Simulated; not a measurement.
# How long does PBE-QIDH take for C2H4ClGeN?

C2H4ClGeN has 9 atoms, and is taken here with a charge of +1 and with spin multiplicity 2. A run at the PBE-QIDH/def2-mTZVPP level (145 basis functions) finished in 29 s, on 4 threads of an Arm Neoverse V2. Every run below took under five minutes.

Neighbour distances include: Ge–Cl 2.14 Å, Ge–C 1.93 Å, C–N 1.15 Å, Ge–H 1.53 Å. Single points with forces, computed with an electronic-structure code. Settings: unrestricted. Each one ran with 4 threads of an Arm Neoverse V2.

| Method | Basis | Energy (hartree) | Wall time | Notes |
| --- | --- | --- | --- | --- |
| PBE | STO-3G (46 functions) | −2638.93231 | 3.1 s |  |
| ωB97X-V | def2-TZVPD (247 functions) | −2669.95638 | 93 s |  |
| PBE-QIDH | def2-mTZVPP (145 functions) | −2669.18657 | 29 s | 17 frozen orbitals |

No ratio to PBE/STO-3G is drawn for ωB97X-V/def2-TZVPD or PBE-QIDH/def2-mTZVPP, since the runs differ in settings.

The PBE-QIDH/def2-mTZVPP run was launched with `dft run in.yaml --threads 4 --pin off --events-out ev --progress --plain --max-ram 10444MiB`.

Times are wall-clock times, each measured once on a shared host, where other jobs can slow it. The program was a development build of December 2026, and later builds may differ in speed. Unless noted, its times include a search for a lower state from other starts. The results hold for the settings shown, and need not be converged.
